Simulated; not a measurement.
# Lu2CCl2: results and run times by method

The system is a crystal of composition Lu2CCl2. A run at the HSE06 level (5 atoms, 6×6×6 k mesh) took 4.0 min, on 4 threads of an Arm Neoverse V2. Every run below took under five minutes.

Cell: 5 atoms, space group R-3m, edges of 9.267 Å, angles of 22.3°, 20.03 Å³ per atom. Single points with forces and stress, computed with an electronic-structure code. Settings: no spin polarisation.

| Method | Basis | k mesh | Gap (eV) | Pressure (GPa) | Largest force (eV/Å) | Wall time | Hardware | Notes |
| --- | --- | --- | --- | --- | --- | --- | --- | --- |
| PBE | PAW, 420 eV | 6×6×6 | 0.88 | 2.6 | 0.082 | 4.7 s | 4 threads, Arm Neoverse N1 |  |
| r²SCAN | PAW, 500 eV | 8×8×8 | 1.19 | 1.1 | 0.007 | 9.2 s | 4 threads, Arm Neoverse V2 | also bands on a path |
| HSE06 | PAW, 420 eV | 6×6×6 | 1.70 | 2.5 | 0.041 | 4.0 min | 4 threads, Arm Neoverse V2 | also bands on a path and fields on a grid |
| PBE0 | PAW, 420 eV | 6×6×6 | 2.38 | 2.5 | 0.045 | 4.1 min | 4 threads, Arm Neoverse V2 | also bands on a path and fields on a grid |

No ratio to PBE is drawn for r²SCAN, HSE06 or PBE0, since the runs differ in hardware and settings. The gap is 0.82 eV wider with HSE06 than with PBE.

Starting cell: 5 atoms, space group R-3m, edges of 9.676 Å, angles of 21.2°, 20.72 Å³ per atom. Relaxation of cell and atoms, computed with an electronic-structure code. Settings: plane waves to 500 eV with PAW; an 8×8×8 k mesh; no spin polarisation. r²SCAN+rVV10 took 80 s on 2 threads of an Intel Xeon 6975P-C (Granite Rapids). Result: relaxed volume 20.03 Å³/atom, gap 1.17 eV.

The HSE06 run was launched with `dft run input.yaml --threads 4 --pin off --max-ram 5529MiB --backend cpu --events-out ev --progress --plain --runs-dir out`.

Times are wall-clock times, each measured once on a host shared with other jobs, which makes it rough. The program was a development build of December 2026, and later builds may differ in speed. Gaps are read on the k mesh, which can miss the band edges. Results belong to these settings; their convergence is not shown here.
